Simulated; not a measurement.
# Timings for CH4B2O: PBE, CCSD(T) and more

CH4B2O has 8 atoms, and is taken here as neutral and with spin multiplicity 1. A run at the CCSD(T)/def2-TZVPP level (180 basis functions) took 11 s, on 2 threads of an Arm Neoverse V2. Every run below took under a minute.

Neighbour distances include: B–O 1.36 Å, B–C 1.43 to 1.44 Å, B–B 1.74 Å, O–H 0.96 Å. Single points, run with an electronic-structure code. Settings: def2-TZVPP (180 functions). Each run used 2 threads of an Arm Neoverse V2.

| Method | Energy (hartree) | Correlation energy (hartree) | HOMO–LUMO gap (eV) | Wall time | Notes |
| --- | --- | --- | --- | --- | --- |
| PBE-D4 | −165.29436 | – | – | 1.4 s |  |
| r²SCAN-D4 | −165.41442 | – | – | 2.7 s |  |
| B3LYP-D4 | −165.52776 | – | – | 1.8 s |  |
| PBE0-D4 | −165.31102 | – | 7.79 | 1.6 s |  |
| ωB97M-V | −165.44081 | – | – | 5.5 s |  |
| CCSD(T) | −165.14970 | −0.65423 | – | 11 s | 4 frozen orbitals |

With matching settings and hardware, r²SCAN-D4 took about 2.0 times as long as PBE-D4, ωB97M-V about 4.1 times and CCSD(T) about 8.2 times.

The CCSD(T) run was launched with `dft run in.yaml --threads 2 --pin off --events-out ev --progress --plain --max-ram 4352MiB`.

Each time is the wall time of a single run on a shared host, where other jobs can slow it. The times of the program are those of a development build of December 2026. Unless noted, its times include a search for a lower state from other starts. The results hold for the settings shown, and need not be converged.
